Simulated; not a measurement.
What PBE and CCSD(T) cost for Si3H7

Si3H7 has 10 atoms, and is taken here with a charge of +1 and with spin multiplicity 1. A run at the CCSD(T)/def2-TZVPP level (224 basis functions) finished in 39 s, on 2 threads of an Intel Xeon Platinum 8488C (Sapphire Rapids). Every run below took under a minute.

Neighbour distances: Si–Si 2.30 Å, Si–H 1.47 to 1.69 Å. Single points, computed with an electronic-structure code. Settings: def2-TZVPP (224 functions). Each one ran with 2 threads of an Intel Xeon Platinum 8488C (Sapphire Rapids).

Method     Energy (hartree)  Correlation energy (hartree)  HOMO–LUMO gap (eV)  Wall time  Notes
PBE-D4     −871.91973        –                             –                   2.0 s
r²SCAN-D4  −872.28565        –                             –                   2.9 s
B3LYP-D4   −872.45114        –                             –                   2.8 s
PBE0-D4    −872.00462        –                             5.78                3.0 s
ωB97M-V    −872.28221        –                             –                   7.5 s
CCSD(T)    −871.01812        −0.45000                      –                   39 s       15 frozen orbitals

With matching settings and hardware, r²SCAN-D4 took about 1.5 times as long as PBE-D4, ωB97M-V about 3.8 times and CCSD(T) about 20 times.

The CCSD(T) run was launched with:
    dft run in.yaml --threads 2 --pin off --events-out ev --progress --plain --max-ram 4352MiB

Each time is the wall time of a single run on a host shared with other jobs, which makes it rough. The times of the program are those of a development build of December 2026. Unless noted, its times include a search for a lower state from other starts. Results belong to these settings; their convergence is not shown here.
